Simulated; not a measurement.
# Timings for Si2HOClF2: r²SCAN, CCSD(T) and more

Si2HOClF2 (SMILES F[SiH](F)O[Si]Cl) has 7 atoms, and is taken here as neutral and with spin multiplicity 1. A run at the CCSD(T)/def2-SVP level (101 basis functions) finished in 8.4 s, on 1 thread of an Intel Xeon 6975P-C (Granite Rapids).

Neighbour distances: Si–Cl 2.13 Å, Si–F 1.60 Å, Si–O 1.64 to 1.66 Å, Si–H 1.47 Å. Single points, computed with an electronic-structure code. Each run used 1 thread of an Intel Xeon 6975P-C (Granite Rapids).

| Method | Basis | Energy (hartree) | Correlation energy (hartree) | HOMO–LUMO gap (eV) | Dipole (D) | Wall time | Notes |
| --- | --- | --- | --- | --- | --- | --- | --- |
| PBE0 | def2-SVPD (152 functions) | −1313.75764 | – | 5.35 | 0.50 | 5.1 s | also forces |
| MP2 | def2-TZVPP (233 functions) | −1313.24957 | −1.12402 | – | – | 7.8 s | 18 frozen orbitals |
| CCSD(T) | def2-SVP (101 functions) | −1312.28309 | −0.89619 | – | – | 8.4 s | 18 frozen orbitals |

No ratio to PBE0/def2-SVPD is drawn for MP2/def2-TZVPP or CCSD(T)/def2-SVP, since the runs differ in settings.

Another geometry was used too. Neighbour distances: Si–Cl 2.05 Å, Si–F 1.59 Å, Si–O 1.60 to 1.63 Å, Si–H 1.43 Å. Single point, run with an electronic-structure code. Settings: def2-SVP (101 functions); no search from other starts. r²SCAN-D4 took 1.7 s on 1 thread of an Intel Xeon 6975P-C (Granite Rapids). Result: energy −1314.18508 hartree, HOMO–LUMO gap 3.73 eV.

The CCSD(T)/def2-SVP run was launched with `dft run input.yaml --threads 1 --pin off --max-ram 2610MiB --events-out events.jsonl --progress --plain --runs-dir runs`.

Times are wall-clock times, each measured once on a shared host, where other jobs can slow it. The program was a development build of December 2026, and later builds may differ in speed. Unless noted, its times include a search for a lower state from other starts. Results belong to these settings; their convergence is not shown here.
